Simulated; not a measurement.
# Timings for C2H9NOSi: B3LYP5, B3LYP and more

C2H9NOSi has 14 atoms, and is taken here with a charge of +1 and with spin multiplicity 2. A run at the B3LYP-D3(BJ)/def2-TZVP level (215 basis functions) took 22 s, on 4 threads of an Intel Xeon Platinum 8488C (Sapphire Rapids). Every run below took under a minute.

Neighbour distances include: Si–O 1.65 Å, Si–C 1.86 Å, C–O 1.41 Å, C–N 1.43 Å. Single points, run with an electronic-structure code. Settings: unrestricted. Each run used 4 threads of an Intel Xeon Platinum 8488C (Sapphire Rapids).
- B3LYP-D3(BJ) (def2-TZVP, 215 functions): 22 s; energy −500.93081 hartree
- B3LYP5 (def2-SVPD, 179 functions): 7.0 s; energy −500.39481 hartree
- CAM-B3LYP (aug-cc-pVDZ, 200 functions): 32 s; energy −500.69929 hartree

No ratio to B3LYP-D3(BJ)/def2-TZVP is drawn for B3LYP5/def2-SVPD or CAM-B3LYP/aug-cc-pVDZ, since the runs differ in settings.

The B3LYP-D3(BJ)/def2-TZVP run was launched with `dft run in.yaml --threads 4 --pin off --events-out ev --progress --plain --max-ram 10444MiB`.

Times are wall-clock times, each measured once on a host shared with other jobs, which makes it rough. The times of the program are those of a development build of December 2026. Unless noted, its times include a search for a lower state from other starts. Results belong to these settings; their convergence is not shown here.
